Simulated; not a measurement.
# VN4H12O: results and run times by method

VN4H12O has 18 atoms, and is taken here with a charge of +3 and with spin multiplicity 3, which need not be its ground state. A run at the PBE0-D4/def2-TZVP level (272 basis functions) needed 71 s, on 4 threads of an Intel Xeon Platinum 8259CL (Cascade Lake). Every run below took under five minutes.

Neighbour distances: V–O 1.54 Å, V–N 2.16 Å, N–H 1.04 Å. Single points, run with an electronic-structure code. Settings: def2-TZVP (272 functions); unrestricted; no search from other starts. Each run used 4 threads of an Intel Xeon Platinum 8259CL (Cascade Lake).
- PBE-D4 (started from an earlier run): 22 s; energy −1243.89469 hartree
- PBE0-D4: 71 s; energy −1243.87256 hartree

No ratio is drawn from the two times, since the runs differ in settings.

The PBE0-D4 run was launched with `dft run in.yaml --threads 4 --pin off --events-out ev --progress --plain --max-ram 8704MiB`.

Each time is the wall time of a single run on a shared host, where other jobs can slow it. The times of the program are those of a development build of December 2026. Results belong to these settings; their convergence is not shown here.
